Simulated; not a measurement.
# Timings for SnSi2H6O2: PBE, CCSD(T) and more

SnSi2H6O2 has 11 atoms, and is taken here with a charge of +1 and with spin multiplicity 2. A run at the CCSD(T)/def2-TZVPP level (280 basis functions) finished in 52 s, on one NVIDIA H100 GPU and 2 threads of an AMD EPYC 7R13 (Zen 3). Every run below took under a minute.

Neighbour distances: Sn–O 1.97 Å, Si–O 1.63 Å, Si–H 1.49 Å. Single points, run with an electronic-structure code. Settings: unrestricted; core potential. Each run used one NVIDIA H100 GPU and 2 threads of an AMD EPYC 7R13 (Zen 3).

| Method | Basis | Energy (hartree) | Correlation energy (hartree) | Wall time | Notes |
| --- | --- | --- | --- | --- | --- |
| PBE-D4 | def2-TZVPP (280 functions) | −946.75818 | – | 27 s |  |
| r²SCAN-D4 | def2-TZVPP (280 functions) | −947.16996 | – | 28 s |  |
| B3LYP-D4 | def2-TZVPP (280 functions) | −947.34711 | – | 24 s |  |
| PBE0-D4 | def2-TZVPP (280 functions) | −946.80093 | – | 30 s |  |
| ωB97M-V | def2-TZVPP (280 functions) | −947.04200 | – | 26 s |  |
| B2PLYP | def2-TZVPP (280 functions) | −946.64804 | – | 25 s | 16 frozen orbitals |
| MP2 | def2-QZVPP (516 functions) | −945.61631 | −1.25951 | 20 s | 16 frozen orbitals |
| CCSD(T) | def2-TZVPP (280 functions) | −945.39209 | −1.06561 | 52 s | 16 frozen orbitals |

No ratio to PBE-D4/def2-TZVPP is drawn for the higher levels, because of different settings or searches for a lower state.

The CCSD(T)/def2-TZVPP run was launched with `dft run in.yaml --threads 2 --pin off --events-out ev --progress --plain --max-ram 32768MiB --backend cuda --devices 0, --max-vram 18GiB`.

Each time is the wall time of a single run on a host shared with other jobs, which makes it rough. Other jobs may have used the GPU too. The program was a development build of December 2026, and later builds may differ in speed. Unless noted, its times include a search for a lower state from other starts. Results belong to these settings; their convergence is not shown here.
